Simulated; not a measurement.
# The cost of calculations on CH3F3Hf

CH3F3Hf has 8 atoms, and is taken here with a charge of −1 and with spin multiplicity 2. A run at the PBE0/def2-TZVPD level (227 basis functions) needed 10 s, on 2 threads of an Arm Neoverse V1. Every run below took under a minute.

Neighbour distances: Hf–F 1.91 Å, Hf–C 2.19 Å, C–H 1.10 Å. Single point, computed with an electronic-structure code. Settings: def2-TZVPD (227 functions); unrestricted; no search from other starts; core potential. PBE0 took 10 s on 2 threads of an Arm Neoverse V1. Result: energy −387.51143 hartree.

Another geometry was used too. Neighbour distances: Hf–F 1.90 Å, Hf–C 2.20 Å, C–H 1.10 Å. Single point, computed with an electronic-structure code. Settings: def2-mTZVPP (142 functions); unrestricted; core potential. BLYP took 4.7 s on 4 threads of an Arm Neoverse V2. Result: energy −387.78065 hartree.

The PBE0/def2-TZVPD run was launched with `dft run input.yaml --threads 2 --pin off --max-ram 5220MiB --events-out events.jsonl --progress --plain --runs-dir runs`.

Times are wall-clock times, each measured once on a host shared with other jobs, which makes it rough. The program was a development build of December 2026, and later builds may differ in speed. Unless noted, its times include a search for a lower state from other starts. The results hold for the settings shown, and need not be converged.
